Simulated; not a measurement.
# The cost of calculations on C3H3AlO

C3H3AlO has 8 atoms, and is taken here as neutral and with spin multiplicity 1. A run at the CCSD(T)/def2-SVP level (89 basis functions) took 18 s, on 1 thread of an Intel Xeon at 2.5 GHz (Skylake/Cascade Lake).

Neighbour distances include: Al–O 2.03 Å, Al–C 2.08 Å, C–O 1.28 Å, C–C 1.38 to 1.45 Å. Single points, computed with an electronic-structure code. Each one ran with 1 thread of an Intel Xeon at 2.5 GHz (Skylake/Cascade Lake).

| Method | Basis | Energy (hartree) | Correlation energy (hartree) | Wall time | Notes |
| --- | --- | --- | --- | --- | --- |
| MP2 | def2-TZVPP (208 functions) | −432.91578 | −0.75596 | 29 s | 9 frozen orbitals |
| CCSD(T) | def2-SVP (89 functions) | −432.53490 | −0.67880 | 18 s | 9 frozen orbitals |

No cost ratio is given, since the runs differ in settings.

Another geometry was used too. Neighbour distances include: Al–O 1.75 Å, Al–C 1.99 Å, C–O 1.32 Å, C–C 1.38 to 1.40 Å. Single point, computed with an electronic-structure code. Settings: def2-SVP (89 functions); no search from other starts. r²SCAN-D4 took 5.1 s on 1 thread of an Intel Xeon at 2.5 GHz (Skylake/Cascade Lake). Result: energy −433.36418 hartree.

The CCSD(T)/def2-SVP run was launched with `dft run input.yaml --threads 1 --pin off --max-ram 2610MiB --events-out events.jsonl --progress --plain --runs-dir runs`.

Each time is the wall time of a single run on a host shared with other jobs, which makes it rough. The program was a development build of December 2026, and later builds may differ in speed. Unless noted, its times include a search for a lower state from other starts. Results belong to these settings; their convergence is not shown here.
